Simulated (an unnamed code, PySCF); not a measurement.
# C6H5S2 at 4 levels of theory: results, times and hardware

C6H5S2 (SMILES CC#Cc1cs[cH+]s1) has 13 atoms, and is taken here with a charge of +1 and with spin multiplicity 1. A run at the CCSD(T)/def2-SVP level (145 basis functions) needed 27 s in the unnamed code, on 4 threads of an Arm Neoverse V2.

Neighbour distances: C–S 1.68 to 1.76 Å, C–C 1.22 to 1.45 Å, C–H 1.09 to 1.10 Å. Single points, run with the unnamed code. Hardware for each run: 4 threads of an Arm Neoverse V2.

| Method | Basis | Energy (hartree) | Correlation energy (hartree) | Wall time | Notes |
| --- | --- | --- | --- | --- | --- |
| MP2 | def2-TZVPP (340 functions) | −1026.24502 | −1.27854 | 9.9 s | 16 frozen orbitals |
| CCSD(T) | def2-SVP (145 functions) | −1025.56381 | −1.14023 | 27 s | 16 frozen orbitals |

No ratio is drawn from the two times, since the runs differ in settings.

Another geometry was used too. Neighbour distances: C–S 1.67 to 1.75 Å, C–C 1.22 to 1.44 Å, C–H 1.09 to 1.10 Å. TDDFT calculation with polarisability, computed with PySCF 2.14.0 (with in-house routines). Settings: def2-SVPD (214 functions); density fitting; continuum solvent, water; B3LYP (6 singlets). Result: lowest singlet excitation 3.52 eV, HOMO–LUMO gap 4.07 eV.

Another geometry was used too. Neighbour distances: C–S 1.68 to 1.75 Å, C–C 1.21 to 1.43 Å, C–H 1.08 to 1.09 Å. Single point, run with the unnamed code. Settings: def2-SVP (145 functions); no search from other starts. r²SCAN-D4 took 2.0 s on 4 threads of an Arm Neoverse V2. Result: energy −1027.09215 hartree.

The CCSD(T)/def2-SVP run was launched with `dft run input.yaml --threads 4 --pin off --max-ram 7830MiB --events-out events.jsonl --progress --plain --runs-dir runs`.

Times are wall-clock times, each measured once on a host shared with other jobs, which makes it rough. The times of the unnamed code are those of a development build of December 2026. Unless noted, its times include a search for a lower state from other starts. Results belong to these settings; their convergence is not shown here.
